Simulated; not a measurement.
# LiHf31HO64 at 3 levels of theory: results, times and hardware

The system is a supercell of composition LiHf31HO64 with a charge of −2 per cell. A run at the HSE06 level (97 atoms, 1×1×1 k mesh) finished in 24 s, on one NVIDIA H100 GPU and 4 threads of an AMD EPYC 7R13 (Zen 3), building on an earlier run. Every run below took under a minute.

Cell: 97 atoms, edges of 10.323, 10.425 and 10.705 Å, angles of 90°, 99.7° and 90°, 11.71 Å³ per atom. Single points with forces, computed with an electronic-structure code. Settings: a 1×1×1 k mesh; no spin polarisation. Each run used one NVIDIA H100 GPU and 4 threads of an AMD EPYC 7R13 (Zen 3).

| Method | Basis | Gap (eV) | Largest force (eV/Å) | Wall time | Notes |
| --- | --- | --- | --- | --- | --- |
| PBE | PAW (an earlier set), 420 eV | 4.06 | 0.022 | 7.4 s | started from an earlier run |
| r²SCAN | PAW (an earlier set), 500 eV | 4.55 | 0.373 | 6.3 s |  |
| HSE06 | PAW (an earlier set), 420 eV | 5.65 | 0.517 | 24 s | started from an earlier run; also populations and analysis of states |

No ratio to PBE is drawn for r²SCAN or HSE06, since the runs differ in settings. From PBE to HSE06 the gap goes from 4.06 to 5.65 eV.

Each time is the wall time of a single run on a shared host, where other jobs can slow it. Other jobs may have used the GPU too. The times of the program are those of a development build of December 2026. Gaps lie between the cell's highest filled and lowest empty level on the k mesh. The results hold for the settings shown, and need not be converged.
